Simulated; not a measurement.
# CH2MgNSi: results and run times by method

CH2MgNSi has 6 atoms, and is taken here as neutral and with spin multiplicity 2. A run at the r²SCAN-D4/def2-SVP level (74 basis functions) needed 2.9 s, on 2 threads of an Intel Xeon at 2.7 GHz.

Neighbour distances include: Mg–Si 2.47 Å, Si–C 1.95 Å, Mg–N 2.10 Å, Mg–C 2.62 Å. Single points, computed with an electronic-structure code. Settings: unrestricted. Hardware for each run: 2 threads of an Intel Xeon at 2.7 GHz.

| Method | Basis | Energy (hartree) | Wall time | Notes |
| --- | --- | --- | --- | --- |
| r²SCAN-D4 | def2-SVP (74 functions) | −583.19811 | 2.9 s | no search from other starts |
| HF | STO-3G (30 functions) | −574.90478 | 0.53 s |  |

No cost ratio is given, since the runs differ in settings. ⟨S²⟩ of the unrestricted determinant reaches 1.44, against 0.75 for a pure spin state.

The r²SCAN-D4/def2-SVP run was launched with `dft run input.yaml --threads 2 --pin off --max-ram 4350MiB --events-out events.jsonl --progress --plain --runs-dir runs`.

Times are wall-clock times, each measured once on a host shared with other jobs, which makes it rough. The program was a development build of December 2026, and later builds may differ in speed. Unless noted, its times include a search for a lower state from other starts. Results belong to these settings; their convergence is not shown here.
